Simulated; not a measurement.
# The cost of calculations on GeH3OCl

GeH3OCl has 6 atoms, and is taken here as neutral and with spin multiplicity 1. A geometry optimisation at the PBE0-D4/def2-SVP level (79 basis functions) finished in 26 s, on 1 thread of an Intel Xeon 6975P-C (Granite Rapids). Every run below took under a minute.

Neighbour distances at the start: Ge–O 1.78 Å, Ge–H 1.61 Å, Cl–H 1.33 Å, O–H 0.96 Å. No bond of normal length joins GeH2O and HCl, which come within 2.75 Å. Geometry optimisation, computed with an electronic-structure code. Settings: def2-SVP (79 functions). PBE0-D4 took 26 s on 1 thread of an Intel Xeon 6975P-C (Granite Rapids). Result: energy −2613.26538 hartree, dipole 1.79 D.

Neighbour distances at the start: Ge–O 1.81 Å, Ge–H 1.63 Å, Cl–H 1.34 Å, O–H 0.98 Å. No bond of normal length joins GeH2O and HCl, which come within 2.75 Å. Geometry optimisation, computed with an electronic-structure code. Settings: def2-SVP (79 functions). PBE-D4 took 39 s on 1 thread of an Arm Neoverse V1. Result: energy −2613.17725 hartree, dipole 1.86 D.

The PBE0-D4 run was launched with `dft run input.yaml --threads 1 --pin off --max-ram 2048MiB --backend cpu --events-out ev --progress --plain --runs-dir out`.

Each time is the wall time of a single run on a shared host, where other jobs can slow it. The times of the program are those of a development build of December 2026. Unless noted, its times include a search for a lower state from other starts. Results belong to these settings; their convergence is not shown here.
